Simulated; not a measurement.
# CH6BClO at 2 levels of theory: results, times and hardware

CH6BClO has 10 atoms, and is taken here as neutral and with spin multiplicity 1. A geometry optimisation at the PBE0-D4/6-31G* level (76 basis functions) needed 82 s, on 1 thread of an Intel Xeon 6975P-C (Granite Rapids).

Neighbour distances at the start include: B–Cl 1.79 Å, B–O 1.38 Å, B–C 1.56 Å, O–H 0.97 Å. No bond of normal length joins CH4BClO and H2, which come within 2.22 Å. Geometry optimisation, computed with an electronic-structure code. Settings: 6-31G* (76 functions). PBE0-D4 took 82 s on 1 thread of an Intel Xeon 6975P-C (Granite Rapids). Result: energy −601.72869 hartree, dipole 0.66 D.

Neighbour distances at the start include: B–Cl 1.84 Å, B–O 1.36 Å, B–C 1.57 Å, O–H 0.98 Å. No bond of normal length joins CH4BClO and H2, which come within 2.40 Å. Geometry optimisation, computed with an electronic-structure code. Settings: 6-31G* (76 functions). PBE took 1.9 min on 1 thread of an Arm Neoverse V1. Result: energy −601.66292 hartree, dipole 3.18 D.

The PBE0-D4 run was launched with `dft run input.yaml --threads 1 --pin off --max-ram 2048MiB --backend cpu --events-out ev --progress --plain --runs-dir out`.

Times are wall-clock times, each measured once on a shared host, where other jobs can slow it. The program was a development build of December 2026, and later builds may differ in speed. Unless noted, its times include a search for a lower state from other starts. Results belong to these settings; their convergence is not shown here.
